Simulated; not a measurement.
# The cost of calculations on Li7Bi

The system is a periodic cell of composition Li7Bi. A run at the r²SCAN level (8 atoms, 8×8×8 k mesh) took 2.6 min, on 4 threads of an Arm Neoverse V1. Every run below took under five minutes.

Cell: 8 atoms, edges of 5.950, 5.950 and 6.385 Å, angles of 122.4°, 122.4° and 64.8°, 19.75 Å³ per atom. Single points with forces, stress, bands on a path, DOS, Bader charges, populations and fields on a grid, computed with an electronic-structure code. Settings: an 8×8×8 k mesh; no spin polarisation. Each run used 4 threads of an Arm Neoverse V1.

| Method | Basis | Gap (eV) | Pressure (GPa) | Largest force (eV/Å) | Wall time |
| --- | --- | --- | --- | --- | --- |
| PBE | PAW, 420 eV | none | 0.0 | 0.003 | 1.8 min |
| PBEsol | PAW, 420 eV | none | −0.4 | 0.023 | 99 s |
| r²SCAN | PAW, 500 eV | none | 0.1 | 0.061 | 2.6 min |

No ratio to PBE is drawn for r²SCAN, since the runs differ in settings.

The r²SCAN run was launched with `dft run input.yaml --threads 4 --pin off --max-ram 8192MiB --backend cpu --events-out ev --progress --plain --runs-dir out`.

Each time is the wall time of a single run on a shared host, where other jobs can slow it. The program was a development build of December 2026, and later builds may differ in speed. The results hold for the settings shown, and need not be converged.
